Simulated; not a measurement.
# The cost of calculations on GeSi6N3H19

GeSi6N3H19 (SMILES [SiH3][N]([SiH3])[GeH]([N]([SiH3])[SiH3])[N]([SiH3])[SiH3]) has 29 atoms, and is taken here as neutral and with spin multiplicity 1. A run at the CCSD(T)/def2-TZVPP level (659 basis functions) finished in 1.8 min, on one NVIDIA H100 GPU and 11 threads of an AMD EPYC 7R13 (Zen 3). Every run below took under five minutes.

Neighbour distances: Ge–N 1.84 Å, Si–N 1.74 Å, Ge–H 1.53 Å, Si–H 1.48 to 1.49 Å. Single points, computed with an electronic-structure code. Hardware for each run: one NVIDIA H100 GPU and 11 threads of an AMD EPYC 7R13 (Zen 3).

| Method | Basis | Energy (hartree) | Correlation energy (hartree) | HOMO–LUMO gap (eV) | Dipole (D) | Wall time | Notes |
| --- | --- | --- | --- | --- | --- | --- | --- |
| LDA | def2-TZVPP (659 functions) | −3978.32680 | – | 4.76 | – | 14 s |  |
| revPBE-D4 | def2-TZVPP (659 functions) | −3989.41918 | – | 5.05 | – | 15 s |  |
| B97M-V | def2-TZVPP (659 functions) | −3989.08574 | – | 5.53 | – | 17 s |  |
| r²SCAN-D4 | def2-TZVPP (659 functions) | −3989.68296 | – | 5.55 | 0.43 | 23 s | also forces |
| CAM-B3LYP-D4 | def2-TZVPP (659 functions) | −3990.05609 | – | 9.51 | – | 13 s |  |
| HSE06-D4 | def2-TZVPP (659 functions) | −3988.71151 | – | 6.33 | – | 22 s |  |
| PBE0-D4 | def2-TZVPP (659 functions) | −3988.76294 | – | 7.10 | – | 16 s |  |
| B2PLYP | def2-TZVPP (659 functions) | −3988.70233 | – | – | – | 22 s | 42 frozen orbitals |
| MP2 | def2-QZVPP (1250 functions) | −3985.82667 | −2.01936 | – | – | 18 s | 42 frozen orbitals |
| RPA@PBE | def2-TZVPP (659 functions) | −3986.45207 | −2.92759 | – | – | 12 s | 42 frozen orbitals |
| CCSD(T) | def2-TZVPP (659 functions) | −3985.55313 | −1.85190 | – | – | 1.8 min | 42 frozen orbitals |

No ratio to LDA/def2-TZVPP is drawn for the higher levels, because of different settings or a GPU on a shared host.

The CCSD(T)/def2-TZVPP run was launched with `dft run in.yaml --threads 11 --pin off --events-out ev --progress --plain --max-ram 174080MiB --backend cuda --devices 0, --max-vram 75GiB`.

Times are wall-clock times, each measured once on a shared host, where other jobs can slow it. The program was a development build of December 2026, and later builds may differ in speed. Unless noted, its times include a search for a lower state from other starts. Results belong to these settings; their convergence is not shown here.
